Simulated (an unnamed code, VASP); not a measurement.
The cost of calculations on BaSe

The system is a crystal of composition BaSe. A run at the G₀W₀+BSE@PBE level (2 atoms, 4×4×4 k mesh) needed 7.0 min in VASP, with 1 MPI rank on an Intel Xeon 6975P-C (Granite Rapids).

Cell: 2 atoms, space group Fm-3m, edges of 4.699 Å, angles of 60°, 36.69 Å³ per atom. Single points, run with the unnamed code. Settings: no spin polarisation.

Method      Basis        k mesh  Gap (eV)  Pressure (GPa)  Hardware                                            Notes
PBE         PAW, 420 eV  6×6×6   2.01      0.2             2 threads, AMD EPYC 7R13 (Zen 3)                    also forces, stress, bands on a path and fields on a grid
r²SCAN      PAW, 500 eV  6×6×6   2.39      0.0             2 threads, AMD EPYC 7R13 (Zen 3)                    also forces, stress and bands on a path
HSE06       PAW, 420 eV  4×4×4   2.83      −0.1            1 × NVIDIA H100 + 2 threads, AMD EPYC 7R13 (Zen 3)  also forces, stress and bands on a path
PBE0        PAW, 420 eV  4×4×4   3.51      −0.2            1 × NVIDIA H100 + 2 threads, AMD EPYC 7R13 (Zen 3)  also forces, stress and bands on a path
G₀W₀@HSE06  PAW, 420 eV  4×4×4   3.60      –               1 × NVIDIA H100 + 2 threads, AMD EPYC 7R13 (Zen 3)  275 empty bands; screening to 140 eV; contour deformation
G₀W₀@LDA    PAW, 420 eV  4×4×4   3.10      –               1 × NVIDIA H100 + 2 threads, AMD EPYC 7R13 (Zen 3)  275 empty bands; screening to 140 eV; contour deformation
G₀W₀@PBE    PAW, 420 eV  4×4×4   3.26      –               1 × NVIDIA H100 + 2 threads, AMD EPYC 7R13 (Zen 3)  507 empty bands; screening to 210 eV; contour deformation

No ratio to PBE is drawn for the higher levels, since the runs differ in hardware or settings. The 3.60 eV of G₀W₀@HSE06 is a quasiparticle gap; its starting point has 2.83 eV.

Another cell: 2 atoms, space group Fm-3m, edges of 4.667 Å, angles of 60°, 35.94 Å³ per atom. Single points, run with VASP 6.6.1. Settings: no spin polarisation.

Method        Basis                          k mesh  Gap (eV)  Lowest direct exciton (eV)  Pressure (GPa)  Wall time  Hardware                                               Notes
PBE           PAW (Ba_sv_GW, Se_GW), 450 eV  4×4×4   1.97      –                           1.0             13 s       1 MPI rank, Intel Xeon Platinum 8259CL (Cascade Lake)
G₀W₀@PBE      PAW (Ba_sv_GW, Se_GW), 450 eV  4×4×4   3.18      –                           –               14 min     1 MPI rank, Intel Xeon Platinum 8259CL (Cascade Lake)  278 bands; screening to 200 eV; PRECFOCK = Fast
evGW₀@PBE     PAW (Ba_sv_GW, Se_GW), 450 eV  3×3×3   3.73      –                           –               5.6 min    1 MPI rank, Intel Xeon 6975P-C (Granite Rapids)        278 bands; screening to 200 eV; 4 iterations; PRECFOCK = Fast
G₀W₀+BSE@PBE  PAW (Ba_sv_GW, Se_GW), 500 eV  4×4×4   3.15      2.89                        –               7.0 min    1 MPI rank, Intel Xeon 6975P-C (Granite Rapids)        307 bands; screening to 150 eV; BSE over 3 filled and 6 empty bands; PRECFOCK = Fast in GW

No ratio to PBE is drawn for G₀W₀@PBE, evGW₀@PBE or G₀W₀+BSE@PBE, since the runs differ in hardware or settings. The 3.18 eV of G₀W₀@PBE is a quasiparticle gap; its starting point has 1.98 eV. The exciton of G₀W₀+BSE@PBE is to be compared with that run's direct quasiparticle gap of 3.38 eV. Of the 7.0 min for G₀W₀+BSE@PBE, the GW step itself took 5.5 min and the BSE step took 20 s.

Another cell: 2 atoms, space group Fm-3m, edges of 4.728 Å, angles of 60°, 37.37 Å³ per atom. Single point, run with VASP 6.6.1. Settings: plane waves to 350 eV with PAW (Ba_sv_GW, Se_GW); a 3×3×3 k mesh; no spin polarisation. RPA@PBE (response to 200 eV, extrapolated; PRECFOCK = Fast) took 13 min with 1 MPI rank on an Intel Xeon Platinum 8259CL (Cascade Lake). Result: correlation energy −11.006 eV/atom.

Of the 13 min for RPA@PBE, the RPA step itself took 11 min.

Starting cell: 2 atoms, space group Fm-3m, edges of 4.699 Å, angles of 60°, 36.69 Å³ per atom. Relaxation of cell and atoms, computed with VASP 6.6.1. Settings: plane waves to 500 eV with PAW (Ba_sv, Se); a 4×4×4 k mesh; no spin polarisation. HSE06 took 23 min with 1 MPI rank on an AMD EPYC 9R14 (Zen 4). Result: relaxed volume 36.90 Å³/atom, gap 2.77 eV.

The time of HSE06 includes a first relaxation with PBE, which took 16 s.

Each step of the G₀W₀+BSE@PBE run was launched with:
    mpirun -np 1 vasp_std > vasp.out

Times are wall-clock times, each measured once on a shared host, where other jobs can slow it. Gaps are read on the k mesh, which can miss the band edges. The results hold for the settings shown, and need not be converged.
